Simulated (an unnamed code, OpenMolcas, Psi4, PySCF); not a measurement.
# CCl2NSi at 14 levels of theory: results, times and hardware

CCl2NSi (SMILES N#C[Si](Cl)Cl) has 5 atoms, and is taken here as neutral and with spin multiplicity 4, which need not be its ground state. A run at the CCSD(T)/def2-SVP level (82 basis functions) took 32 s in the unnamed code, on 1 thread of an AMD EPYC 9R45 (Zen 5). Every run below took under five minutes.

Neighbour distances: Si–Cl 2.03 Å, Si–C 1.84 Å, C–N 1.15 Å. Single points, computed with the unnamed code. Settings: def2-SVP (82 functions); unrestricted. Each one ran with 1 thread of an AMD EPYC 9R45 (Zen 5).

| Method | Energy (hartree) | Correlation energy (hartree) | Wall time | Notes |
| --- | --- | --- | --- | --- |
| PBE | −1301.48868 | – | 11 s |  |
| revPBE | −1301.86822 | – | 11 s |  |
| r²SCAN | −1301.99362 | – | 24 s |  |
| HF | −1299.67145 | – | 7.5 s |  |
| B3LYP | −1302.15686 | – | 9.9 s |  |
| HSE06 | −1301.56341 | – | 10 s |  |
| PBE0 | −1301.58945 | – | 10 s |  |
| PBE-QIDH | −1301.24031 | – | 17 s | 17 frozen orbitals |
| MP2 | −1300.20970 | −0.53825 | 8.7 s | 17 frozen orbitals |
| RPA@PBE | −1300.53428 | −0.95948 | 16 s | 17 frozen orbitals |
| CCSD(T) | −1300.28265 | −0.61120 | 32 s | 17 frozen orbitals |

No ratio to PBE is drawn for the higher levels, because of different settings or searches for a lower state. MP2 gives 88 % of the correlation energy of CCSD(T).

The geometry is the same as above. Single points, run with Psi4 1.11. Settings: def2-SVP (82 functions); unrestricted.

| Method | Energy (hartree) | Correlation energy (hartree) | Dipole (D) | Hardware | Notes |
| --- | --- | --- | --- | --- | --- |
| PBE | −1301.48868 | – | 2.23 | 1 thread, AMD EPYC 9R45 (Zen 5) | also forces |
| r²SCAN | −1301.99344 | – | 1.47 | 1 thread, AMD EPYC 9R45 (Zen 5) |  |
| HF | −1299.62988 | – | 0.85 | 1 thread, Intel Xeon Platinum 8559C (Emerald Rapids) |  |
| PBE0 | −1301.58945 | – | 1.25 | 1 thread, AMD EPYC 9R45 (Zen 5) | also forces |
| B2PLYP | −1301.59870 | – | – | 1 thread, Intel Xeon 6975P-C (Granite Rapids) | 17 frozen orbitals; density fitting for correlation |
| MP2 | −1300.18748 | −0.55760 | – | 1 thread, Intel Xeon Platinum 8559C (Emerald Rapids) | 17 frozen orbitals |
| MP3 | −1300.22539 | −0.59551 | – | 1 thread, Intel Xeon Platinum 8559C (Emerald Rapids) | 17 frozen orbitals |
| CCSD | −1300.23539 | −0.60551 | – | 1 thread, Intel Xeon Platinum 8559C (Emerald Rapids) | 17 frozen orbitals |

MP2 gives 92 % of the correlation energy of CCSD.

The geometry is the same as above. Single points, run with PySCF 2.14.0. Settings: def2-SVP (82 functions); unrestricted. Each run used 1 thread of an Arm Neoverse V2.

| Method | Energy (hartree) | Dipole (D) | Notes |
| --- | --- | --- | --- |
| PBE | −1301.48868 | 2.23 |  |
| r²SCAN | −1301.99360 | 1.47 |  |
| B3LYP | −1302.15686 | 1.45 |  |
| B2PLYP | −1301.57516 | – | 17 frozen orbitals |

The geometry is the same as above. Single points, run with OpenMolcas 26.06. Settings: def2-SVP (82 functions). Each run used 1 thread of an Arm Neoverse V2.

| Method | Energy (hartree) | Dipole (D) | Notes |
| --- | --- | --- | --- |
| PBE | −1301.48868 | 2.23 | unrestricted |
| r²SCAN | −1301.99361 | 1.47 | unrestricted |
| HF | −1299.67145 | 1.52 | unrestricted |
| B3LYP | −1302.15686 | 1.45 | unrestricted |
| CCSD(T) | −1300.28273 | – | 17 frozen orbitals; restricted open-shell |

The CCSD(T) (unnamed code) run was launched with `dft run run.yaml --threads 1 --pin off --max-ram 3480MiB --events-out events.jsonl --progress --plain --runs-dir runs`.

Times are wall-clock times, each measured once on a shared host, where other jobs can slow it. The times of the unnamed code are those of a development build of December 2026. Unless noted, its times include a search for a lower state from other starts. Results belong to these settings; their convergence is not shown here.
